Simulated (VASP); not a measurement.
How long does r²SCAN take for Nd2TeO2?

The system is a crystal of composition Nd2TeO2. A run at the r²SCAN+U level (5 atoms, 7×7×7 k mesh) needed 3.3 h in VASP, with 1 MPI rank on an Intel Xeon (Emerald Rapids).

Cell: 5 atoms, space group I4/mmm, edges of 7.005 Å, angles of 146.6°, 146.6° and 48°, 20.75 Å³ per atom. Single points with forces and stress, computed with VASP 6.6.1. Settings: a 7×7×7 k mesh.

Method    Basis                    Gap (eV)  Pressure (GPa)  Largest force (eV/Å)  Net moment (μB)  Wall time  Hardware                                 Notes
LDA+U     PAW (Nd, O, Te), 600 eV  1.16      −4.2            0.621                 6.00             80 min     1 MPI rank, AMD EPYC (Zen 5)             U = 6 eV on Nd; spin-polarised; also populations
PBEsol+U  PAW (Nd, O, Te), 600 eV  none      −3.6            0.705                 –                13 min     1 MPI rank, AMD EPYC (Zen 5)             U = 5 eV on Nd; no spin polarisation
r²SCAN+U  PAW (Nd, O, Te), 800 eV  none      0.8             0.531                 0.00             3.3 h      1 MPI rank, Intel Xeon (Emerald Rapids)  U = 1 eV on Nd; spin-polarised; also populations and fields on a grid

No ratio to LDA+U is drawn for r²SCAN+U, since the runs differ in hardware and settings. The forces show that the atoms are well away from equilibrium. The time of r²SCAN+U includes a first step with PBE, which took 60 min.

Each step of the r²SCAN+U run was launched with:
    mpirun -np 1 vasp_std > vasp.out

Times are wall-clock times, each measured once on a host shared with other jobs, which makes it rough. Gaps are read on the k mesh, which can miss the band edges. Some runs may not have reached the lowest state. Results belong to these settings; their convergence is not shown here.
